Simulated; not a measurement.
# The cost of calculations on Al3P3H6F6

Al3P3H6F6 has 18 atoms, and is taken here with a charge of −1 and with spin multiplicity 2. A run at the PBE0-D4/def2-TZVP level (444 basis functions) needed 6.5 s, on one NVIDIA H100 GPU and 2 threads of an AMD EPYC 7R13 (Zen 3). Every run below took under ten seconds.

Neighbour distances: Al–P 2.41 to 2.42 Å, Al–F 1.68 to 1.69 Å, P–H 1.42 to 1.43 Å. Single points, run with an electronic-structure code. Settings: def2-TZVP (444 functions); unrestricted; no search from other starts; density fitting. Each run used one NVIDIA H100 GPU and 2 threads of an AMD EPYC 7R13 (Zen 3).

| Method | Energy (hartree) | Wall time | Notes |
| --- | --- | --- | --- |
| PBE-D4 | −2353.53449 | 4.8 s | started from an earlier run |
| CAM-B3LYP-D4 | −2354.89193 | 6.0 s | started from an earlier run |
| PBE0-D4 | −2353.68398 | 6.5 s |  |

No ratio to PBE-D4 is drawn for CAM-B3LYP-D4 or PBE0-D4, because of different settings or a start from an earlier run. The highest filled level lies above zero in at least one run, where the extra charge is then held only by the finite basis.

The PBE0-D4 run was launched with `dft run in.yaml --threads 2 --pin off --events-out ev --progress --plain --max-ram 20480MiB --backend cuda --devices 0, --max-vram 18GiB`.

Times are wall-clock times, each measured once on a host shared with other jobs, which makes it rough. Other jobs may have used the GPU too. The times of the program are those of a development build of December 2026. The results hold for the settings shown, and need not be converged.
